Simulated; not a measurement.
# Timings for C6H6BCl: HF and r²SCAN

C6H6BCl (SMILES C=CC1=C(Cl)BC=C1) has 14 atoms, and is taken here as neutral and with spin multiplicity 1. A run at the r²SCAN-D4/def2-SVP level (146 basis functions) finished in 6.6 s, on 2 threads of an Intel Xeon at 2.5 GHz (Skylake/Cascade Lake).

Neighbour distances include: C–Cl 1.72 Å, C–C 1.33 to 1.49 Å, B–C 1.57 Å, C–H 1.08 Å. Single points, run with an electronic-structure code. Each one ran with 2 threads of an Intel Xeon at 2.5 GHz (Skylake/Cascade Lake).

| Method | Basis | Energy (hartree) | HOMO–LUMO gap (eV) | Wall time | Notes |
| --- | --- | --- | --- | --- | --- |
| r²SCAN-D4 | def2-SVP (146 functions) | −716.70256 | 1.49 | 6.6 s | no search from other starts |
| HF | STO-3G (50 functions) | −706.76847 | – | 0.94 s |  |

No cost ratio is given, since the runs differ in settings.

The r²SCAN-D4/def2-SVP run was launched with `dft run input.yaml --threads 2 --pin off --max-ram 5220MiB --events-out events.jsonl --progress --plain --runs-dir runs`.

Times are wall-clock times, each measured once on a shared host, where other jobs can slow it. The program was a development build of December 2026, and later builds may differ in speed. Unless noted, its times include a search for a lower state from other starts. Results belong to these settings; their convergence is not shown here.
